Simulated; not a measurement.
The cost of calculations on Na2GeI4

The system is a crystal of composition Na2GeI4. A relaxation of cell and atoms at the r²SCAN+rVV10 level (7 atoms, 6×6×6 k mesh) finished in 68 s, on 4 threads of an Arm Neoverse V2.

Starting cell: 7 atoms, space group R-3m, edges of 13.602 Å, angles of 20.1°, 37.01 Å³ per atom. Relaxation of cell and atoms, run with an electronic-structure code. Settings: plane waves to 500 eV with PAW; a 6×6×6 k mesh; no spin polarisation. r²SCAN+rVV10 took 68 s on 4 threads of an Arm Neoverse V2. Result: relaxed volume 37.03 Å³/atom, gap 0.36 eV.

Starting cell: 7 atoms, space group P1, edges of 13.806, 13.675 and 13.741 Å, angles of 19.7°, 19.8° and 19.9°, 37.14 Å³ per atom. Relaxation of cell and atoms, run with an electronic-structure code. Further output: fields on a grid. Settings: plane waves to 420 eV with PAW; a 4×4×4 k mesh; no spin polarisation. PBEsol took 9.1 min on 4 threads of an Arm Neoverse V2. Result: relaxed volume 35.30 Å³/atom, gap 1.66 eV.

The r²SCAN+rVV10 run was launched with:
    dft run input.yaml --threads 4 --pin off --max-ram 4608MiB --backend cpu --events-out ev --progress --plain --runs-dir out

Times are wall-clock times, each measured once on a host shared with other jobs, which makes it rough. The times of the program are those of a development build of December 2026. Gaps are read on the k mesh, which can miss the band edges. Results belong to these settings; their convergence is not shown here.
